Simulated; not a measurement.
# The cost of calculations on C6H12

C6H12 (SMILES C=C.C=C.C=C) has 18 atoms, and is taken here as neutral and with spin multiplicity 1. A geometry optimisation at the B3LYP-D4/def2-TZVP level (258 basis functions) finished in 6.3 min, on 4 threads of an Intel Xeon at 2.7 GHz. Every run below took under ten minutes.

Neighbour distances at the start: C–C 1.34 Å, C–H 1.10 Å. No bond of normal length joins C2H4, C2H4 and C2H4, which come within 2.68 Å. Geometry optimisations, run with an electronic-structure code. Each one ran with 4 threads of an Intel Xeon at 2.7 GHz.
- PBE-D4 (def2-SVP, 144 functions): 76 s; energy −235.24916 hartree, dipole 0.00 D
- r²SCAN-D4 (def2-TZVP, 258 functions): 3.6 min; energy −235.68909 hartree, dipole 0.03 D
- HF (6-31G*, 114 functions): 61 s; energy −234.09788 hartree, dipole 0.02 D
- B3LYP-D4 (def2-TZVP, 258 functions): 6.3 min; energy −235.88597 hartree, dipole 0.00 D
- PBE0-D4 (def2-TZVP, 258 functions): 6.4 min; energy −235.54734 hartree, dipole 0.00 D

No ratio to PBE-D4/def2-SVP is drawn for r²SCAN-D4/def2-TZVP, B3LYP-D4/def2-TZVP or PBE0-D4/def2-TZVP, since the runs differ in settings.

The B3LYP-D4/def2-TZVP run was launched with `dft run input.yaml --threads 4 --pin off --max-ram 10240MiB --backend cpu --events-out ev --progress --plain --runs-dir out`.

Times are wall-clock times, each measured once on a shared host, where other jobs can slow it. The times of the program are those of a development build of December 2026. Unless noted, its times include a search for a lower state from other starts. Results belong to these settings; their convergence is not shown here.
